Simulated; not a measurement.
# The cost of calculations on TaBr5

The system is a crystal of composition TaBr5. A run at the r²SCAN level (12 atoms, 6×6×4 k mesh) finished in 99 s, on 1 thread of an Intel Xeon Platinum 8259CL (Cascade Lake).

Cell: 12 atoms, space group P6_3/mmc, edges of 8.537, 8.537 and 9.133 Å, angles of 90°, 90° and 120°, 48.04 Å³ per atom. Single points with forces and stress, computed with an electronic-structure code. Settings: no spin polarisation. Each run used 1 thread of an Intel Xeon Platinum 8259CL (Cascade Lake).
- PBE (plane waves to 420 eV with PAW; 3×3×2 mesh): 15 s; gap 2.49 eV, pressure 0.0 GPa, largest force 0.002 eV/Å
- r²SCAN (plane waves to 500 eV with PAW; 6×6×4 mesh): 99 s; gap 2.78 eV, pressure −0.7 GPa, largest force 0.218 eV/Å

No cost ratio is given, since the runs differ in settings.

The r²SCAN run was launched with `dft run input.yaml --threads 1 --pin off --max-ram 2560MiB --backend cpu --events-out ev --progress --plain --runs-dir out`.

Each time is the wall time of a single run on a shared host, where other jobs can slow it. The program was a development build of December 2026, and later builds may differ in speed. Gaps are read on the k mesh, which can miss the band edges. Results belong to these settings; their convergence is not shown here.
